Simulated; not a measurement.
# Timings for Ta5Si3N: PBEsol and r²SCAN

The system is a crystal of composition Ta5Si3N. A relaxation of the atoms at the r²SCAN level (18 atoms, 6×6×8 k mesh) needed 4.9 min, on 4 threads of an Intel Xeon at 2.5 GHz (Skylake/Cascade Lake). Every run below took under ten minutes.

Starting cell: 18 atoms, space group P6_3/mcm, edges of 7.473, 7.473 and 5.419 Å, angles of 90°, 90° and 120°, 14.56 Å³ per atom. Relaxations of the atoms, run with an electronic-structure code. Settings: a 6×6×8 k mesh; no spin polarisation.
- PBEsol (plane waves to 420 eV with PAW): 41 s on 4 threads of a virtual AMD Turin (Zen 5); no gap
- r²SCAN (plane waves to 500 eV with PAW; also fields on a grid): 4.9 min on 4 threads of an Intel Xeon at 2.5 GHz (Skylake/Cascade Lake); no gap

No cost ratio is given, since the runs differ in hardware and settings.

The r²SCAN run was launched with `dft run input.yaml --threads 4 --pin off --max-ram 10240MiB --backend cpu --events-out ev --progress --plain --runs-dir out`.

Times are wall-clock times, each measured once on a shared host, where other jobs can slow it. The times of the program are those of a development build of December 2026. The results hold for the settings shown, and need not be converged.
